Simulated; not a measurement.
# How long does CCSD(T) take for C2H9NSi2?

C2H9NSi2 (SMILES C=C(N)[SiH2][SiH3]) has 14 atoms, and is taken here as neutral and with spin multiplicity 1. A run at the CCSD(T)/def2-TZVPP level (303 basis functions) took 12 min, on 4 threads of an Arm Neoverse V2.

Neighbour distances include: Si–Si 2.34 Å, Si–C 1.88 Å, C–N 1.39 Å, C–C 1.34 Å. Single points, run with an electronic-structure code. Each run used 4 threads of an Arm Neoverse V2.

| Method | Basis | Energy (hartree) | Correlation energy (hartree) | HOMO–LUMO gap (eV) | Dipole (D) | Wall time | Notes |
| --- | --- | --- | --- | --- | --- | --- | --- |
| LDA | def2-TZVPP (303 functions) | −711.85776 | – | 4.20 | – | 1.5 s |  |
| revPBE-D4 | def2-TZVPP (303 functions) | −715.27929 | – | 4.24 | – | 2.5 s |  |
| B97M-V | def2-TZVPP (303 functions) | −715.25187 | – | 4.61 | – | 11 s |  |
| r²SCAN-D4 | def2-TZVPP (303 functions) | −715.27366 | – | 4.63 | 1.63 | 5.5 s | also forces |
| HSE06-D4 | def2-TZVPP (303 functions) | −714.98499 | – | 5.46 | – | 3.9 s |  |
| PBE0-D4 | def2-TZVPP (303 functions) | −715.00705 | – | 6.24 | – | 3.5 s |  |
| r²SCAN0-D4 | def2-TZVPP (303 functions) | −715.25135 | – | 6.51 | – | 5.5 s |  |
| PBE-QIDH | def2-TZVPP (303 functions) | −714.80420 | – | – | – | 7.0 s | 13 frozen orbitals |
| MP2 | def2-QZVPP (581 functions) | −714.20576 | −0.84704 | – | – | 34 s | 13 frozen orbitals |
| RPA@PBE | def2-TZVPP (303 functions) | −714.65952 | −1.39060 | – | – | 7.0 s | 13 frozen orbitals |
| CCSD(T) | def2-TZVPP (303 functions) | −714.22603 | −0.89150 | – | – | 12 min | 13 frozen orbitals |

At the same numerical settings on the same kind of machine, PBE-QIDH/def2-TZVPP took about 4.7 times as long as LDA/def2-TZVPP, RPA@PBE/def2-TZVPP about 4.7 times and CCSD(T)/def2-TZVPP about 480 times. No ratio to LDA/def2-TZVPP is drawn for r²SCAN-D4/def2-TZVPP or MP2/def2-QZVPP, since the runs differ in settings.

The CCSD(T)/def2-TZVPP run was launched with `dft run in.yaml --threads 4 --pin off --events-out ev --progress --plain --max-ram 10444MiB`.

Times are wall-clock times, each measured once on a host shared with other jobs, which makes it rough. The times of the program are those of a development build of December 2026. Unless noted, its times include a search for a lower state from other starts. Results belong to these settings; their convergence is not shown here.
